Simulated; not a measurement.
How long does CCSD(T) take for Cu3O2?

Cu3O2 has 5 atoms, and is taken here as neutral and with spin multiplicity 2. A run at the CCSD(T)/def2-SVP level (121 basis functions) finished in 34 s, on 4 threads of an AMD EPYC 9R45 (Zen 5), building on an earlier run. Every run below took under a minute.

Neighbour distances: Cu–Cu 2.37 to 2.72 Å, Cu–O 1.80 to 1.96 Å. Single points, computed with an electronic-structure code. Settings: unrestricted; no search from other starts; started from an earlier run. Hardware for each run: 4 threads of an AMD EPYC 9R45 (Zen 5).

Method     Basis                      Energy (hartree)  Correlation energy (hartree)  Dipole (D)  Wall time  Notes
PBE-D4     def2-TZVP (197 functions)  −5071.21196       –                             4.02        2.2 s      also forces
r²SCAN-D4  def2-TZVP (197 functions)  −5071.96963       –                             –           4.2 s
B3LYP-D4   def2-TZVP (197 functions)  −5072.20835       –                             –           3.5 s
HSE06-D4   def2-TZVP (197 functions)  −5071.14228       –                             –           3.5 s
PBE0-D4    def2-TZVP (197 functions)  −5071.15687       –                             –           4.7 s
PBE-QIDH   def2-TZVP (197 functions)  −5070.26704       –                             –           8.5 s      29 frozen orbitals
MP2        def2-TZVP (197 functions)  −5068.28861       −1.77976                      –           6.0 s      29 frozen orbitals
CCSD(T)    def2-SVP (121 functions)   −5066.89346       −1.25912                      –           34 s       29 frozen orbitals

No ratio to PBE-D4/def2-TZVP is drawn for the higher levels, since the runs differ in settings. The T1 diagnostic reaches 0.081, so coupled cluster is less dependable here than usual.

The CCSD(T)/def2-SVP run was launched with:
    dft run in.yaml --threads 4 --pin off --events-out ev --progress --plain --max-ram 4787MiB

Times are wall-clock times, each measured once on a shared host, where other jobs can slow it. The program was a development build of December 2026, and later builds may differ in speed. Results belong to these settings; their convergence is not shown here.
